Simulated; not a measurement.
# BGeNH5OCl: results and run times by method

BGeNH5OCl (SMILES NB[Cl+][GeH-][OH]) has 10 atoms, and is taken here as neutral and with spin multiplicity 1. A run at the r²SCAN-D4/def2-SVP level (117 basis functions) finished in 2.9 s, on 2 threads of an Intel Xeon Platinum 8259CL (Cascade Lake).

Neighbour distances include: Ge–Cl 2.63 Å, Ge–O 1.83 Å, B–Cl 1.74 Å, B–N 1.37 Å. Single points, computed with an electronic-structure code. Hardware for each run: 2 threads of an Intel Xeon Platinum 8259CL (Cascade Lake).
- r²SCAN-D4 (def2-SVP, 117 functions; no search from other starts): 2.9 s; energy −2694.47304 hartree, HOMO–LUMO gap 3.90 eV
- HF (STO-3G, 47 functions): 0.42 s; energy −2661.22468 hartree

No ratio is drawn from the two times, since the runs differ in settings.

The r²SCAN-D4/def2-SVP run was launched with `dft run input.yaml --threads 2 --pin off --max-ram 4350MiB --events-out events.jsonl --progress --plain --runs-dir runs`.

Each time is the wall time of a single run on a host shared with other jobs, which makes it rough. The program was a development build of December 2026, and later builds may differ in speed. Unless noted, its times include a search for a lower state from other starts. The results hold for the settings shown, and need not be converged.
